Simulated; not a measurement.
The cost of calculations on Si3H2O

Si3H2O has 6 atoms, and is taken here as neutral and with spin multiplicity 1. A run at the r²SCAN-D4/def2-SVP level (78 basis functions) needed 2.4 s, on 1 thread of an Intel Xeon 6975P-C (Granite Rapids). Every run below took under ten seconds.

Neighbour distances: Si–Si 2.22 Å, Si–O 1.57 to 1.73 Å, Si–H 1.51 Å. Single points, computed with an electronic-structure code. Each run used 1 thread of an Intel Xeon 6975P-C (Granite Rapids).

Method     Basis                    Energy (hartree)  HOMO–LUMO gap (eV)  Wall time  Notes
r²SCAN-D4  def2-SVP (78 functions)  −944.32636        0.09                2.4 s      no search from other starts
HF         STO-3G (34 functions)    −931.55168        –                   0.34 s

No cost ratio is given, since the runs differ in settings.

The r²SCAN-D4/def2-SVP run was launched with:
    dft run input.yaml --threads 1 --pin off --max-ram 2610MiB --events-out events.jsonl --progress --plain --runs-dir runs

Each time is the wall time of a single run on a host shared with other jobs, which makes it rough. The program was a development build of December 2026, and later builds may differ in speed. Unless noted, its times include a search for a lower state from other starts. The results hold for the settings shown, and need not be converged.
